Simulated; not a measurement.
Timings for GeNH3ClF: r²SCAN and PBE0

GeNH3ClF (SMILES [NH2][GeH]([F])[Cl]) has 7 atoms, and is taken here as neutral and with spin multiplicity 3, which need not be its ground state. A run at the PBE0/def2-TZVPD level (204 basis functions) needed 29 s, on 2 threads of an Intel Xeon at 2.5 GHz (Skylake/Cascade Lake). Every run below took under a minute.

Neighbour distances include: Ge–Cl 2.16 Å, Ge–F 1.76 Å, Ge–N 1.81 Å, Ge–H 1.52 Å. Single point, computed with an electronic-structure code. Settings: def2-TZVPD (204 functions); unrestricted. PBE0 took 29 s on 2 threads of an Intel Xeon at 2.5 GHz (Skylake/Cascade Lake). Result: energy −2692.99167 hartree.

Another geometry was used too. Neighbour distances include: Ge–Cl 2.08 Å, Ge–F 1.77 Å, Ge–N 1.80 Å, Ge–H 1.50 Å. Single point, run with an electronic-structure code. Settings: def2-SVP (93 functions); unrestricted; no search from other starts. r²SCAN-D4 took 6.0 s on 2 threads of an Intel Xeon at 2.5 GHz (Skylake/Cascade Lake). Result: energy −2692.82524 hartree.

The PBE0/def2-TZVPD run was launched with:
    dft run input.yaml --threads 2 --pin off --max-ram 4350MiB --events-out events.jsonl --progress --plain --runs-dir runs

Each time is the wall time of a single run on a shared host, where other jobs can slow it. The times of the program are those of a development build of December 2026. Unless noted, its times include a search for a lower state from other starts. The results hold for the settings shown, and need not be converged.
